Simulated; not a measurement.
# What PBE and r²SCAN cost for ReRh3

The system is a crystal of composition ReRh3. A relaxation of cell and atoms at the r²SCAN level (4 atoms, 6×6×6 k mesh) needed 20 s, on 1 thread of a virtual AMD Turin (Zen 5). Every run below took under a minute.

Starting cell: 4 atoms, space group Fm-3m, edges of 4.386 Å, angles of 60°, 14.91 Å³ per atom. Relaxations of cell and atoms, run with an electronic-structure code. Settings: a 6×6×6 k mesh; no spin polarisation.

| Method | Basis | Relaxed volume (Å³/atom) | Gap (eV) | Wall time | Hardware |
| --- | --- | --- | --- | --- | --- |
| PBE | PAW, 420 eV | 14.50 | none | 17 s | 1 thread, Arm Neoverse N1 |
| r²SCAN | PAW, 500 eV | 14.18 | none | 20 s | 1 thread, virtual AMD Turin (Zen 5) |

No cost ratio is given, since the runs differ in hardware and settings.

The r²SCAN run was launched with `dft run input.yaml --threads 1 --pin off --max-ram 3072MiB --backend cpu --events-out ev --progress --plain --runs-dir out`.

Each time is the wall time of a single run on a shared host, where other jobs can slow it. The times of the program are those of a development build of December 2026. The results hold for the settings shown, and need not be converged.
